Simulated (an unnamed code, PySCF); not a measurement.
# C5H9BF2 at 3 levels of theory: results, times and hardware

C5H9BF2 (SMILES CC1CC(B(F)F)C1) has 17 atoms, and is taken here as neutral and with spin multiplicity 1. An NMR calculation at the PBE0/IGLO-II level (230 basis functions) finished in PySCF.

Neighbour distances: B–F 1.32 Å, C–C 1.52 to 1.56 Å, B–C 1.57 Å, C–H 1.09 Å. Single points, computed with the unnamed code. Hardware for each run: 4 threads of an Arm Neoverse V2.

| Method | Basis | Energy (hartree) | Wall time | Notes |
| --- | --- | --- | --- | --- |
| r²SCAN-D4 | def2-SVP (157 functions) | −420.05410 | 2.1 s | no search from other starts |
| HF | STO-3G (49 functions) | −412.85804 | 0.20 s |  |

No cost ratio is given, since the runs differ in settings.

Neighbour distances: B–F 1.32 Å, C–C 1.52 to 1.56 Å, B–C 1.57 Å, C–H 1.09 Å. NMR calculation, computed with PySCF 2.14.0 (with in-house routines). Settings: IGLO-II (230 functions); density fitting; PBE0. Result: mean C shielding 164.5 ppm, mean H shielding 30.28 ppm, HOMO–LUMO gap 8.63 eV.

The r²SCAN-D4/def2-SVP run was launched with `dft run input.yaml --threads 4 --pin off --max-ram 7830MiB --events-out events.jsonl --progress --plain --runs-dir runs`.

Times are wall-clock times, each measured once on a host shared with other jobs, which makes it rough. The times of the unnamed code are those of a development build of December 2026. Unless noted, its times include a search for a lower state from other starts. Results belong to these settings; their convergence is not shown here.
